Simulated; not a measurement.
# What PBE and CCSD(T) cost for C2H3ClMg

C2H3ClMg has 7 atoms, and is taken here as neutral and with spin multiplicity 1. A run at the CCSD(T)/def2-TZVPP level (178 basis functions) needed 62 s, on 2 threads of an Arm Neoverse V1. Every run below took under five minutes.

Neighbour distances: C–Cl 1.72 Å, C–C 1.32 Å, C–H 1.08 Å. No bond of normal length joins C2H3Cl and Mg, which come within 3.78 Å. Single points, run with an electronic-structure code. Settings: def2-TZVPP (178 functions). Each run used 2 threads of an Arm Neoverse V1.

| Method | Energy (hartree) | Correlation energy (hartree) | HOMO–LUMO gap (eV) | Wall time | Notes |
| --- | --- | --- | --- | --- | --- |
| PBE-D4 | −737.88748 | – | – | 2.0 s |  |
| r²SCAN-D4 | −738.18662 | – | – | 4.2 s |  |
| B3LYP-D4 | −738.35215 | – | – | 2.5 s |  |
| PBE0-D4 | −737.94866 | – | 4.67 | 2.6 s |  |
| ωB97M-V | −738.22940 | – | – | 8.5 s |  |
| CCSD(T) | −737.37826 | −0.77768 | – | 62 s | 8 frozen orbitals |

With matching settings and hardware, r²SCAN-D4 took about 2.1 times as long as PBE-D4, ωB97M-V about 4.2 times and CCSD(T) about 31 times.

The CCSD(T) run was launched with `dft run in.yaml --threads 2 --pin off --events-out ev --progress --plain --max-ram 4352MiB`.

Each time is the wall time of a single run on a host shared with other jobs, which makes it rough. The program was a development build of December 2026, and later builds may differ in speed. Unless noted, its times include a search for a lower state from other starts. Results belong to these settings; their convergence is not shown here.
